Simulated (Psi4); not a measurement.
# How long does MP2 take for SiNH4O?

SiNH4O has 7 atoms, and is taken here with a charge of −1 and with spin multiplicity 1. A run at the MP2/may-cc-pVTZ level (162 basis functions) took 5.7 s in Psi4, on 1 thread of an Intel Xeon Platinum 8259CL (Cascade Lake). Every run below took under ten seconds.

Neighbour distances: Si–N 1.76 Å, N–O 1.28 Å, Si–H 1.46 Å, N–H 1.02 Å. Single points, run with Psi4 1.11.

| Method | Basis | Energy (hartree) | Correlation energy (hartree) | Wall time | Hardware | Notes |
| --- | --- | --- | --- | --- | --- | --- |
| MP2 | may-cc-pVTZ (162 functions) | −421.74678 | −0.60511 | 5.7 s | 1 thread, Intel Xeon Platinum 8259CL (Cascade Lake) | 7 frozen orbitals; unrestricted; sfX2C; density fitting; density fitting for correlation |
| CISD | 3-21G (39 functions) | −418.39483 | −0.27472 | 2.4 s | 1 thread, Intel Xeon Platinum 8375C (Ice Lake) | 7 frozen orbitals |

No ratio is drawn from the two times, since the runs differ in hardware and settings. The highest filled level lies above zero in at least one run, where the extra charge is then held only by the finite basis.

The MP2/may-cc-pVTZ run was launched with `python job.py`.

Times are wall-clock times, each measured once on a shared host, where other jobs can slow it. The results hold for the settings shown, and need not be converged.
